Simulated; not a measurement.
# Timings for CH4ClFGeSi: PBE, CCSD(T) and more

CH4ClFGeSi (SMILES F[SiH]1[GeH2][CH]1Cl) has 9 atoms, and is taken here as neutral and with spin multiplicity 1. A run at the CCSD(T)/def2-TZVPP level (250 basis functions) took 3.5 min, on 4 threads of an Arm Neoverse V1.

Neighbour distances include: Ge–Si 2.30 Å, Ge–C 2.04 Å, Si–F 1.59 Å, C–Cl 1.76 Å. Single points, computed with an electronic-structure code. Each one ran with 4 threads of an Arm Neoverse V1.

| Method | Basis | Energy (hartree) | Correlation energy (hartree) | HOMO–LUMO gap (eV) | Dipole (D) | Wall time | Notes |
| --- | --- | --- | --- | --- | --- | --- | --- |
| PBE-D4 | def2-TZVPP (250 functions) | −2966.35970 | – | 4.05 | 1.41 | 2.9 s | also forces |
| r²SCAN-D4 | def2-TZVPP (250 functions) | −2967.02449 | – | 4.49 | 1.50 | 6.0 s | also forces |
| PBE0-D4 | def2-TZVPP (250 functions) | −2966.48077 | – | 5.99 | – | 4.1 s |  |
| ωB97M-V | def2-TZVPP (250 functions) | −2966.94493 | – | 9.92 | 1.60 | 14 s | also forces |
| ωB97X-V | def2-TZVPP (250 functions) | −2966.80024 | – | 10.30 | – | 10 s |  |
| B2PLYP | def2-TZVPP (250 functions) | −2966.44084 | – | – | – | 7.0 s | 21 frozen orbitals |
| MP2 | def2-QZVPP (463 functions) | −2964.90117 | −1.30675 | – | – | 25 s | 21 frozen orbitals |
| CCSD(T) | def2-TZVPP (250 functions) | −2964.58091 | −1.05677 | – | – | 3.5 min | 21 frozen orbitals |

At the same numerical settings on the same kind of machine, r²SCAN-D4/def2-TZVPP took about 2.1 times as long as PBE-D4/def2-TZVPP, and ωB97M-V/def2-TZVPP about 4.8 times. No ratio to PBE-D4/def2-TZVPP is drawn for the other higher levels, since the runs differ in settings.

The CCSD(T)/def2-TZVPP run was launched with `dft run in.yaml --threads 4 --pin off --events-out ev --progress --plain --max-ram 10444MiB`.

Times are wall-clock times, each measured once on a host shared with other jobs, which makes it rough. The program was a development build of December 2026, and later builds may differ in speed. Unless noted, its times include a search for a lower state from other starts. Results belong to these settings; their convergence is not shown here.
